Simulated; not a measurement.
# YbAuSi at 2 levels of theory: results, times and hardware

The system is a periodic cell of composition YbAuSi. A run at the r²SCAN level (24 atoms, 3×3×3 k mesh) finished in 61 s, on 8 threads of an Arm Neoverse V1. Every run below took under five minutes.

Cell: 24 atoms, space group Imm2, edges of 8.203, 8.203 and 8.686 Å, angles of 105.5°, 105.5° and 115.8°, 18.97 Å³ per atom. Single point with forces and stress, computed with an electronic-structure code. Settings: plane waves to 420 eV with PAW; a 3×3×3 k mesh; no spin polarisation. PBEsol took 8.3 s on 8 threads of an Intel Xeon 6975P-C (Granite Rapids). Result: no gap, pressure 0.0 GPa, largest force 0.049 eV/Å.

Another cell: 24 atoms, space group Imm2, edges of 8.295, 8.295 and 8.757 Å, angles of 105.4°, 105.4° and 116°, 19.52 Å³ per atom. Single point with forces and stress, computed with an electronic-structure code. Settings: plane waves to 500 eV with PAW; a 3×3×3 k mesh; no spin polarisation. r²SCAN took 61 s on 8 threads of an Arm Neoverse V1. Result: no gap, pressure 0.0 GPa, largest force 0.063 eV/Å.

The r²SCAN run was launched with `dft run input.yaml --threads 8 --pin off --max-ram 14336MiB --backend cpu --events-out ev --progress --plain --runs-dir out`.

Times are wall-clock times, each measured once on a host shared with other jobs, which makes it rough. The times of the program are those of a development build of December 2026. The results hold for the settings shown, and need not be converged.
